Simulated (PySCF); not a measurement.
C5H7GeNO2: results and run times by method

C5H7GeNO2 (SMILES C=CC1[O][GeH2][O]C1C#N) has 16 atoms, and is taken here as neutral and with spin multiplicity 1. An NMR calculation at the PBE0/pcSseg-1 level (212 basis functions) took 34 s in PySCF, on 1 thread of an Arm Neoverse V1. Every run below took under a minute.

Neighbour distances include: Ge–O 1.79 to 1.81 Å, C–O 1.40 to 1.41 Å, C–N 1.16 Å, C–C 1.33 to 1.56 Å. NMR calculation, computed with PySCF 2.14.0 (with in-house routines). Settings: pcSseg-1 (212 functions); density fitting. PBE0 took 34 s on 1 thread of an Arm Neoverse V1. Result: mean C shielding 73.9 ppm, mean H shielding 25.89 ppm, HOMO–LUMO gap 7.40 eV.

The geometry is the same as above. Single point, run with PySCF 2.14.0 (with in-house routines). Settings: ma-def2-SVP (215 functions); density fitting; continuum solvent, diethylether. ωB97X-D3(BJ) took 17 s on 1 thread of an Arm Neoverse V1. Result: energy −2476.47678 hartree, HOMO–LUMO gap 11.48 eV, dipole 4.73 D.

Times are wall-clock times, each measured once on a host shared with other jobs, which makes it rough. The results hold for the settings shown, and need not be converged.
